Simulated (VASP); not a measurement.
InBi3: results and run times by method

The system is a crystal of composition InBi3. A run at the r²SCAN level (4 atoms, 12×12×4 k mesh) took 46 min in VASP, with 1 MPI rank on an AMD EPYC (Zen 3).

Cell: 4 atoms, space group C222, edges of 4.721, 4.721 and 8.678 Å, angles of 90°, 90° and 138.8°, 31.82 Å³ per atom. Single points with forces and stress, run with VASP 6.6.1. Settings: no spin polarisation.

Method  Basis                     k mesh   Gap (eV)  Pressure (GPa)  Wall time  Hardware                                                 Notes
PBEsol  PAW (Bi_d, In_d), 500 eV  7×7×3    none      −1.5            1.9 min    1 MPI rank, Intel Xeon Platinum 8481C (Sapphire Rapids)  also fields on a grid
r²SCAN  PAW (Bi_d, In_d), 550 eV  12×12×4  none      0.0             46 min     1 MPI rank, AMD EPYC (Zen 3)

No ratio is drawn from the two times, since the runs differ in hardware and settings. The time of r²SCAN includes a first step with PBE, which took 12 min.

Each step of the r²SCAN run was launched with:
    mpirun -np 1 vasp_std > vasp.out

Each time is the wall time of a single run on a shared host, where other jobs can slow it. Results belong to these settings; their convergence is not shown here.
